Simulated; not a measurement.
# C17H13Cl3N2Si at 9 levels of theory: results, times and hardware

C17H13Cl3N2Si (SMILES Cl[Si](Cl)(Cl)Cc1ccc(-c2cnc(-c3ccccc3)nc2)cc1) has 36 atoms, and is taken here as neutral and with spin multiplicity 1. A run at the RPA@PBE/def2-SVP level (403 basis functions) needed 6.0 s, on one NVIDIA H100 GPU and 2 threads of an AMD EPYC 7R13 (Zen 3), building on an earlier run. Every run below took under ten seconds.

Neighbour distances include: Si–Cl 2.07 Å, Si–C 1.88 Å, C–N 1.33 to 1.35 Å, C–C 1.40 to 1.51 Å. Single points, computed with an electronic-structure code. Settings: no search from other starts. Each one ran with one NVIDIA H100 GPU and 2 threads of an AMD EPYC 7R13 (Zen 3).

| Method | Basis | Energy (hartree) | Correlation energy (hartree) | HOMO–LUMO gap (eV) | Dipole (D) | Wall time | Notes |
| --- | --- | --- | --- | --- | --- | --- | --- |
| PBE-D4 | def2-TZVP (815 functions) | −2434.12933 | – | 2.96 | – | 3.5 s | density fitting; started from an earlier run |
| r²SCAN-D4 | def2-TZVP (815 functions) | −2435.22083 | – | 3.24 | – | 4.5 s | density fitting; started from an earlier run |
| HF | 6-31G (249 functions) | −2427.33909 | – | 9.68 | – | 2.8 s |  |
| B3LYP-D4 | 6-31G (249 functions) | −2435.17672 | – | 4.34 | – | 3.3 s |  |
| CAM-B3LYP-D4 | def2-TZVP (815 functions) | −2435.41568 | – | 6.68 | – | 4.9 s | density fitting; started from an earlier run |
| PBE0-D4 | def2-TZVP (815 functions) | −2434.31464 | – | 4.61 | 1.97 | 5.5 s | density fitting; started from an earlier run; also forces |
| PBE-QIDH | def2-TZVP (815 functions) | −2433.78863 | – | – | – | 6.0 s | 39 frozen orbitals; density fitting; started from an earlier run |
| MP2 | def2-SVP (403 functions) | −2429.76859 | −3.00822 | – | – | 3.9 s | 39 frozen orbitals; started from an earlier run |
| RPA@PBE | def2-SVP (403 functions) | −2431.24959 | −4.65924 | – | – | 6.0 s | 39 frozen orbitals; started from an earlier run |

No ratio to PBE-D4/def2-TZVP is drawn for the higher levels, because of different settings or a start from an earlier run.

The RPA@PBE/def2-SVP run was launched with `dft run in.yaml --threads 2 --pin off --events-out ev --progress --plain --max-ram 22528MiB --backend cuda --devices 0, --max-vram 18GiB`.

Each time is the wall time of a single run on a host shared with other jobs, which makes it rough. Other jobs may have used the GPU too. The times of the program are those of a development build of December 2026. Results belong to these settings; their convergence is not shown here.
